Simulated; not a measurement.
CH10B8N: results and run times by method

CH10B8N has 20 atoms, and is taken here with a charge of +1 and with spin multiplicity 1. A run at the CCSD(T)/def2-SVP level (190 basis functions) needed 86 s, on 6 threads of an Intel Xeon at 2.5 GHz, building on an earlier run. Every run below took under five minutes.

Neighbour distances include: B–N 1.57 to 1.60 Å, B–C 1.65 to 1.76 Å, B–B 1.72 to 1.93 Å, N–H 1.02 Å. Single points, computed with an electronic-structure code. Settings: no search from other starts; started from an earlier run. Each one ran with 6 threads of an Intel Xeon at 2.5 GHz.

Method     Basis                      Energy (hartree)  Correlation energy (hartree)  HOMO–LUMO gap (eV)  Wall time  Notes
PBE-D4     def2-TZVP (370 functions)  −297.18861        –                             4.97                14 s       also forces
B97M-V     def2-TZVP (370 functions)  −297.72468        –                             5.43                27 s
r²SCAN-D4  def2-TZVP (370 functions)  −297.44102        –                             5.35                16 s
PBE0-D4    def2-TZVP (370 functions)  −297.25592        –                             6.95                15 s
ωB97X-V    def2-TZVP (370 functions)  −297.55767        –                             11.28               32 s
MP2        def2-TZVP (370 functions)  −296.73006        −1.24706                      –                   19 s       10 frozen orbitals
CCSD(T)    def2-SVP (190 functions)   −296.35197        −1.17259                      –                   86 s       10 frozen orbitals

No ratio to PBE-D4/def2-TZVP is drawn for the higher levels, since the runs differ in settings.

The CCSD(T)/def2-SVP run was launched with:
    dft run in.yaml --threads 6 --pin off --events-out ev --progress --plain --max-ram 7833MiB

Times are wall-clock times, each measured once on a host shared with other jobs, which makes it rough. The program was a development build of December 2026, and later builds may differ in speed. Results belong to these settings; their convergence is not shown here.
